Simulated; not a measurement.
# What PBEsol and HSE06 cost for Cd6Zn6Se6S6

The system is an interface cell of composition Cd6Zn6Se6S6. A run at the HSE06 level (24 atoms, 4×4×1 k mesh) took 88 s, on one NVIDIA H100 GPU and 4 threads of an AMD EPYC 7R13 (Zen 3).

Cell: 24 atoms, edges of 4.119, 4.119 and 33.649 Å, angles of 90°. Single point with forces, populations and analysis of states, run with an electronic-structure code. Settings: plane waves to 420 eV with PAW; a 4×4×1 k mesh; no spin polarisation. HSE06 took 88 s on one NVIDIA H100 GPU and 4 threads of an AMD EPYC 7R13 (Zen 3). Result: gap 2.03 eV, largest force 0.048 eV/Å.

Another structure of this composition, at the start: 24 atoms, edges of 3.983, 3.983 and 34.804 Å, angles of 90°. Relaxation of the atoms and part of the cell, computed with an electronic-structure code. Further output: populations. Settings: plane waves to 420 eV with PAW; a 6×6×1 k mesh; no spin polarisation. PBEsol took 14 s on one NVIDIA H100 GPU and 4 threads of an AMD EPYC 7R13 (Zen 3). Result: gap 0.84 eV.

The HSE06 run was launched with `dft run in.yaml --threads 4 --pin off --max-ram 61750MiB --runs-dir r --events-out ev --progress --plain --backend cuda --devices 0, --max-vram 37GiB`.

Times are wall-clock times, each measured once on a host shared with other jobs, which makes it rough. Other jobs may have used the GPU too. The times of the program are those of a development build of December 2026. Gaps lie between the cell's highest filled and lowest empty level on the k mesh. The results hold for the settings shown, and need not be converged.
